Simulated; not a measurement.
# NaAlH: results and run times by method

NaAlH has 3 atoms, and is taken here with a charge of +1 and with spin multiplicity 3, which need not be its ground state. A run at the CCSD(T)/def2-QZVPP level (158 basis functions) needed 42 s, on 4 threads of an Arm Neoverse N1. Every run below took under five minutes.

Neighbour distances: Na–Al 2.98 Å, Al–H 1.64 Å. Single points, computed with an electronic-structure code. Settings: def2-QZVPP (158 functions); unrestricted.

| Method | Energy (hartree) | Correlation energy (hartree) | Wall time | Hardware | Notes |
| --- | --- | --- | --- | --- | --- |
| BLYP | −405.03688 | – | 18 s | 1 thread, Arm Neoverse N1 |  |
| PBE | −404.77637 | – | 16 s | 1 thread, Arm Neoverse N1 |  |
| B97M-V | −404.92741 | – | 60 s | 1 thread, Arm Neoverse N1 |  |
| r²SCAN | −404.97434 | – | 32 s | 1 thread, Arm Neoverse N1 |  |
| HF | −404.11087 | – | 14 s | 1 thread, Arm Neoverse N1 |  |
| B3LYP | −405.06429 | – | 16 s | 1 thread, Arm Neoverse N1 |  |
| PBE0 | −404.81360 | – | 11 s | 1 thread, Arm Neoverse N1 |  |
| ωB97M-V | −404.98318 | – | 64 s | 1 thread, Arm Neoverse N1 |  |
| B2PLYP | −404.79160 | – | 18 s | 1 thread, Arm Neoverse N1 | 10 frozen orbitals |
| CCSD(T) | −404.17134 | −0.06046 | 42 s | 4 threads, Arm Neoverse N1 | 10 frozen orbitals |

No ratio to PBE is drawn for the higher levels, because of different hardware or searches for a lower state.

The CCSD(T) run was launched with `dft run in.yaml --threads 4 --pin off --events-out ev --progress --plain --max-ram 9574MiB`.

Times are wall-clock times, each measured once on a host shared with other jobs, which makes it rough. The times of the program are those of a development build of December 2026. Unless noted, its times include a search for a lower state from other starts. Results belong to these settings; their convergence is not shown here.
